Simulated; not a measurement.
# The cost of calculations on C2H6Al

C2H6Al (SMILES [CH2]1[CH2][AlH2-]1) has 9 atoms, and is taken here with a charge of −1 and with spin multiplicity 1. A run at the CCSD(T)/def2-SVPD level (112 basis functions) needed 5.4 s, on 2 threads of an Arm Neoverse V1. Every run below took under ten seconds.

Neighbour distances: Al–C 2.01 Å, C–C 1.56 Å, Al–H 1.64 Å, C–H 1.11 Å. Single points, run with an electronic-structure code. Each run used 2 threads of an Arm Neoverse V1.

| Method | Basis | Energy (hartree) | Correlation energy (hartree) | HOMO–LUMO gap (eV) | Wall time | Notes |
| --- | --- | --- | --- | --- | --- | --- |
| PBE0 | def2-TZVPD (171 functions) | −322.05318 | – | 4.01 | 3.3 s | also forces |
| MP2 | def2-TZVPPD (224 functions) | −321.59945 | −0.46496 | – | 3.3 s | 7 frozen orbitals |
| CCSD(T) | def2-SVPD (112 functions) | −321.42365 | −0.45558 | – | 5.4 s | 7 frozen orbitals |

No ratio to PBE0/def2-TZVPD is drawn for MP2/def2-TZVPPD or CCSD(T)/def2-SVPD, since the runs differ in settings.

Another geometry was used too. Neighbour distances: Al–C 1.98 Å, C–C 1.62 Å, Al–H 1.60 Å, C–H 1.10 Å. Single point, computed with an electronic-structure code. Settings: def2-SVPD (112 functions); no search from other starts. r²SCAN-D4 took 1.6 s on 2 threads of an Arm Neoverse V1. Result: energy −322.02190 hartree.

The CCSD(T)/def2-SVPD run was launched with `dft run input.yaml --threads 2 --pin off --max-ram 4350MiB --events-out events.jsonl --progress --plain --runs-dir runs`.

Each time is the wall time of a single run on a host shared with other jobs, which makes it rough. The program was a development build of December 2026, and later builds may differ in speed. Unless noted, its times include a search for a lower state from other starts. Results belong to these settings; their convergence is not shown here.
